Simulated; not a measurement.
# Timings for C7H17In: PBE, RPA@PBE and more

C7H17In has 25 atoms, and is taken here as neutral and with spin multiplicity 1. A run at the RPA@PBE/def2-TZVP level (369 basis functions) took 21 s, on 4 threads of an Arm Neoverse V2, building on an earlier run.

Neighbour distances: In–C 2.22 Å, C–C 1.53 to 1.54 Å, C–H 1.11 Å. Single points, run with an electronic-structure code. Settings: def2-TZVP (369 functions); no search from other starts; core potential; started from an earlier run. Each run used 4 threads of an Arm Neoverse V2.

| Method | Energy (hartree) | Correlation energy (hartree) | HOMO–LUMO gap (eV) | Wall time | Notes |
| --- | --- | --- | --- | --- | --- |
| PBE-D4 | −466.79903 | – | 3.47 | 4.7 s |  |
| r²SCAN-D4 | −467.07672 | – | 3.91 | 9.5 s |  |
| CAM-B3LYP-D4 | −467.00315 | – | 7.34 | 11 s |  |
| PBE0-D4 | −466.84912 | – | 5.29 | 9.0 s |  |
| MP2 | −465.73312 | −1.49661 | – | 12 s | 11 frozen orbitals |
| RPA@PBE | −466.59688 | −2.44625 | – | 21 s | 11 frozen orbitals |

No ratio to PBE-D4 is drawn for the higher levels, because of a start from an earlier run.

The RPA@PBE run was launched with `dft run in.yaml --threads 4 --pin off --events-out ev --progress --plain --max-ram 6963MiB`.

Times are wall-clock times, each measured once on a host shared with other jobs, which makes it rough. The program was a development build of December 2026, and later builds may differ in speed. Results belong to these settings; their convergence is not shown here.
